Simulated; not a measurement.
C4H2F3NS at 4 levels of theory: results, times and hardware

C4H2F3NS (SMILES FC(F)(F)c1cscn1) has 11 atoms, and is taken here as neutral and with spin multiplicity 1. A run at the CCSD(T)/def2-SVP level (140 basis functions) took 46 s, on 4 threads of an Arm Neoverse V1. Every run below took under a minute.

Neighbour distances include: C–S 1.72 to 1.75 Å, C–F 1.35 to 1.36 Å, C–N 1.31 to 1.37 Å, C–C 1.38 to 1.51 Å. Single points, computed with an electronic-structure code. Each one ran with 4 threads of an Arm Neoverse V1.

Method   Basis                       Energy (hartree)  Correlation energy (hartree)  HOMO–LUMO gap (eV)  Dipole (D)  Wall time  Notes
PBE0     def2-SVPD (212 functions)   −904.97274        –                             6.42                3.67        7.2 s      also forces
MP2      def2-TZVPP (318 functions)  −904.88043        −1.73788                      –                   –           12 s       13 frozen orbitals
CCSD(T)  def2-SVP (140 functions)    −903.82894        −1.43623                      –                   –           46 s       13 frozen orbitals

No ratio to PBE0/def2-SVPD is drawn for MP2/def2-TZVPP or CCSD(T)/def2-SVP, since the runs differ in settings.

Another geometry was used too. Neighbour distances include: C–S 1.71 to 1.74 Å, C–F 1.34 Å, C–N 1.28 to 1.35 Å, C–C 1.37 to 1.50 Å. Single point, computed with an electronic-structure code. Settings: def2-SVP (140 functions); no search from other starts. r²SCAN-D4 took 4.8 s on 2 threads of an Arm Neoverse V1. Result: energy −905.33199 hartree, HOMO–LUMO gap 5.02 eV.

The CCSD(T)/def2-SVP run was launched with:
    dft run input.yaml --threads 4 --pin off --max-ram 7830MiB --events-out events.jsonl --progress --plain --runs-dir runs

Times are wall-clock times, each measured once on a shared host, where other jobs can slow it. The times of the program are those of a development build of December 2026. Unless noted, its times include a search for a lower state from other starts. Results belong to these settings; their convergence is not shown here.
